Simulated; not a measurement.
# C2H7InO: results and run times by method

C2H7InO has 11 atoms, and is taken here with a charge of +1 and with spin multiplicity 2. A run at the PBE0-D4/def2-TZVP level (185 basis functions) needed 10 s, on 4 threads of an Arm Neoverse V2, building on an earlier run. Every run below took under a minute.

Neighbour distances include: In–O 2.01 Å, C–O 1.40 Å, C–C 1.52 Å, In–H 1.71 to 1.72 Å. Single points, run with an electronic-structure code. Settings: def2-TZVP (185 functions); unrestricted; no search from other starts; core potential; started from an earlier run. Each one ran with 4 threads of an Arm Neoverse V2.
- PBE-D4: 4.7 s; energy −345.30181 hartree
- r²SCAN-D4: 17 s; energy −345.47287 hartree
- PBE0-D4: 10 s; energy −345.30931 hartree

No ratio to PBE-D4 is drawn for r²SCAN-D4 or PBE0-D4, because of a start from an earlier run.

The PBE0-D4 run was launched with `dft run in.yaml --threads 4 --pin off --events-out ev --progress --plain --max-ram 3916MiB`.

Times are wall-clock times, each measured once on a host shared with other jobs, which makes it rough. The times of the program are those of a development build of December 2026. Results belong to these settings; their convergence is not shown here.
